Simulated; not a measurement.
# What HF and r²SCAN cost for C3H3Zn

C3H3Zn has 7 atoms, and is taken here with a charge of +1 and with spin multiplicity 1. A run at the r²SCAN-D4/def2-SVP level (88 basis functions) took 2.8 s, on 2 threads of an Intel Xeon at 2.5 GHz (Skylake/Cascade Lake). Every run below took under ten seconds.

Neighbour distances: Zn–C 1.99 Å, C–C 1.28 to 1.61 Å, C–H 1.07 to 1.08 Å. Single points, run with an electronic-structure code. Each one ran with 2 threads of an Intel Xeon at 2.5 GHz (Skylake/Cascade Lake).

| Method | Basis | Energy (hartree) | HOMO–LUMO gap (eV) | Wall time | Notes |
| --- | --- | --- | --- | --- | --- |
| r²SCAN-D4 | def2-SVP (88 functions) | −1894.67878 | 2.12 | 2.8 s | no search from other starts |
| HF | STO-3G (36 functions) | −1870.95219 | – | 2.1 s |  |

No cost ratio is given, since the runs differ in settings.

The r²SCAN-D4/def2-SVP run was launched with `dft run input.yaml --threads 2 --pin off --max-ram 4350MiB --events-out events.jsonl --progress --plain --runs-dir runs`.

Times are wall-clock times, each measured once on a host shared with other jobs, which makes it rough. The times of the program are those of a development build of December 2026. Unless noted, its times include a search for a lower state from other starts. The results hold for the settings shown, and need not be converged.
